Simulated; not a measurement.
C3H6N2 at 3 levels of theory: results, times and hardware

C3H6N2 (SMILES C=NC=NC) has 11 atoms, and is taken here as neutral and with spin multiplicity 1. A run at the CCSD(T)/def2-SVP level (100 basis functions) took 11 s, on 2 threads of an Intel Xeon at 2.7 GHz. Every run below took under a minute.

Neighbour distances: C–N 1.28 to 1.44 Å, C–H 1.11 to 1.12 Å. Single points, run with an electronic-structure code. Each one ran with 2 threads of an Intel Xeon at 2.7 GHz.

Method   Basis                       Energy (hartree)  Correlation energy (hartree)  Wall time  Notes
MP2      def2-TZVPP (239 functions)  −226.92249        −0.89446                      8.1 s      5 frozen orbitals
CCSD(T)  def2-SVP (100 functions)    −226.57618        −0.80549                      11 s       5 frozen orbitals

No ratio is drawn from the two times, since the runs differ in settings.

Another geometry was used too. Neighbour distances: C–N 1.25 to 1.43 Å, C–H 1.08 to 1.10 Å. Single point, run with an electronic-structure code. Settings: def2-SVP (100 functions); no search from other starts. r²SCAN-D4 took 1.3 s on 2 threads of an Intel Xeon at 2.7 GHz. Result: energy −227.07281 hartree.

The CCSD(T)/def2-SVP run was launched with:
    dft run input.yaml --threads 2 --pin off --max-ram 4350MiB --events-out events.jsonl --progress --plain --runs-dir runs

Times are wall-clock times, each measured once on a shared host, where other jobs can slow it. The times of the program are those of a development build of December 2026. Unless noted, its times include a search for a lower state from other starts. The results hold for the settings shown, and need not be converged.
